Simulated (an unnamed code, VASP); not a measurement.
# What PBE and r²SCAN cost for Te4O

The system is a crystal of composition Te4O. A run at the r²SCAN level (5 atoms, 8×8×6 k mesh) finished in 29 min in VASP, with 1 MPI rank on an Intel Xeon.

Starting cell: 5 atoms, space group Cmmm, edges of 4.684, 4.684 and 6.215 Å, angles of 90°, 90° and 96.1°, 27.12 Å³ per atom. Relaxation of cell and atoms, run with the unnamed code. Settings: plane waves to 420 eV with PAW; a 4×4×4 k mesh; no spin polarisation; PBE. Result: relaxed volume 27.35 Å³/atom, no gap.

Another cell: 5 atoms, space group P4/mmm, edges of 4.666, 4.666 and 6.201 Å, angles of 90°, 27.01 Å³ per atom. Single point with forces and stress, run with VASP 6.6.1. Settings: plane waves to 660 eV with PAW (O, Te); an 8×8×6 k mesh; no spin polarisation. r²SCAN took 29 min with 1 MPI rank on an Intel Xeon. Result: no gap, pressure −1.3 GPa.

The time of r²SCAN includes a first step with PBE, which took 6.9 min.

Each step of the r²SCAN run was launched with `mpirun -np 1 vasp_std > vasp.out`.

Each time is the wall time of a single run on a host shared with other jobs, which makes it rough. Results belong to these settings; their convergence is not shown here.
